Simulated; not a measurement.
CH2GeTeZn at 3 levels of theory: results, times and hardware

CH2GeTeZn (SMILES [CH2]1[Zn-]2[Ge+]=[Te]12) has 6 atoms, and is taken here as neutral and with spin multiplicity 1. A run at the CCSD(T)/def2-SVP level (113 basis functions) finished in 45 s, on 2 threads of an Intel Xeon at 2.5 GHz (Skylake/Cascade Lake). Every run below took under a minute.

Neighbour distances include: Ge–Te 2.56 Å, Zn–Te 2.83 Å, Zn–Ge 2.50 Å, C–Te 2.23 Å. Single points, run with an electronic-structure code. Settings: core potential. Each one ran with 2 threads of an Intel Xeon at 2.5 GHz (Skylake/Cascade Lake).

Method   Basis                       Energy (hartree)  Correlation energy (hartree)  Wall time  Notes
MP2      def2-TZVPP (221 functions)  −4160.90024       −1.70513                      24 s       19 frozen orbitals
CCSD(T)  def2-SVP (113 functions)    −4159.49679       −0.86551                      45 s       19 frozen orbitals

No cost ratio is given, since the runs differ in settings.

Another geometry was used too. Neighbour distances include: Ge–Te 2.49 Å, Zn–Te 3.10 Å, Zn–Ge 2.49 Å, C–Te 2.23 Å. Single point, run with an electronic-structure code. Settings: def2-SVP (113 functions); no search from other starts; core potential. r²SCAN-D4 took 6.9 s on 2 threads of an Intel Xeon at 2.5 GHz (Skylake/Cascade Lake). Result: energy −4163.22552 hartree.

The CCSD(T)/def2-SVP run was launched with:
    dft run input.yaml --threads 2 --pin off --max-ram 4350MiB --events-out events.jsonl --progress --plain --runs-dir runs

Times are wall-clock times, each measured once on a shared host, where other jobs can slow it. The times of the program are those of a development build of December 2026. Unless noted, its times include a search for a lower state from other starts. Results belong to these settings; their convergence is not shown here.
